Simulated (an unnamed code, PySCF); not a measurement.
# How long does RPA@HF take for Si4H10?

Si4H10 has 14 atoms, and is taken here with a charge of +1 and with spin multiplicity 2. A run at the RPA@HF/def2-TZVP level (208 basis functions) finished in 13 s in the unnamed code, on 4 threads of an Arm Neoverse V2.

Neighbour distances: Si–Si 2.34 to 2.35 Å, Si–H 1.50 Å. Single points, run with PySCF 2.14.0 (with in-house routines). Settings: unrestricted; density fitting. Each one ran with 1 thread of an Arm Neoverse V1.
- BP86-D3(BJ) (6-31G, 72 functions): energy −1163.59685 hartree
- ωB97X-D3(BJ) (ma-def2-TZVP, 224 functions): energy −1163.77896 hartree

Another geometry was used too. Neighbour distances: Si–Si 2.34 Å, Si–H 1.49 Å. Single point, computed with the unnamed code. Settings: def2-TZVP (208 functions); restricted open-shell. RPA@HF (20 frozen orbitals) took 13 s on 4 threads of an Arm Neoverse V2. Result: energy −1161.88122 hartree, correlation energy −0.63979 hartree.

The RPA@HF/def2-TZVP run was launched with `dft run in.yaml --threads 4 --pin off --events-out ev --progress --plain --max-ram 10444MiB`.

Each time is the wall time of a single run on a shared host, where other jobs can slow it. The unnamed code was a development build of December 2026, and later builds may differ in speed. Unless noted, its times include a search for a lower state from other starts. Results belong to these settings; their convergence is not shown here.
